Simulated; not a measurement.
What PBE and HSE06 cost for LaYO3

The system is a crystal of composition LaYO3. A run at the HSE06 level (5 atoms, 6×6×4 k mesh) finished in 2.1 min, on one NVIDIA H100 GPU and 2 threads of an AMD EPYC 7R13 (Zen 3). Every run below took under five minutes.

Cell: 5 atoms, space group P3m1, edges of 3.803, 3.803 and 5.994 Å, angles of 90°, 90° and 120°, 15.01 Å³ per atom. Single points with forces, stress and bands on a path, computed with an electronic-structure code. Settings: no spin polarisation.

Method  Basis        k mesh   Gap (eV)  Pressure (GPa)  Largest force (eV/Å)  Wall time  Hardware                                            Notes
PBE     PAW, 420 eV  12×12×4  4.04      1.7             0.062                 8.6 s      2 threads, AMD EPYC 7R13 (Zen 3)                    also fields on a grid
r²SCAN  PAW, 500 eV  12×12×4  4.47      0.0             0.003                 14 s       2 threads, AMD EPYC 7R13 (Zen 3)                    also fields on a grid
HSE06   PAW, 420 eV  6×6×4    5.53      −1.2            0.145                 2.1 min    1 × NVIDIA H100 + 2 threads, AMD EPYC 7R13 (Zen 3)
PBE0    PAW, 420 eV  6×6×4    6.27      −1.1            0.134                 81 s       1 × NVIDIA H100 + 2 threads, AMD EPYC 7R13 (Zen 3)  also fields on a grid

No ratio to PBE is drawn for r²SCAN, HSE06 or PBE0, since the runs differ in hardware or settings.

Starting cell: 5 atoms, space group P3m1, edges of 3.814, 3.814 and 6.051 Å, angles of 90°, 90° and 120°, 15.24 Å³ per atom. Relaxations of cell and atoms, run with an electronic-structure code. Settings: a 12×12×4 k mesh; no spin polarisation. Each one ran with 2 threads of an AMD EPYC 7R13 (Zen 3).

Method  Basis        Relaxed volume (Å³/atom)  Gap (eV)  Wall time  Notes
PBEsol  PAW, 420 eV  14.64                     3.99      43 s       also fields on a grid
r²SCAN  PAW, 500 eV  15.01                     4.47      88 s

No ratio is drawn from the two times, since the runs differ in settings.

The r²SCAN (relaxation) run was launched with:
    dft run input.yaml --threads 2 --pin off --max-ram 29491MiB --backend cpu --events-out ev --progress --plain --runs-dir out

Times are wall-clock times, each measured once on a host shared with other jobs, which makes it rough. Other jobs may have used the GPU too. The times of the program are those of a development build of December 2026. Gaps are read on the k mesh, which can miss the band edges. The results hold for the settings shown, and need not be converged.
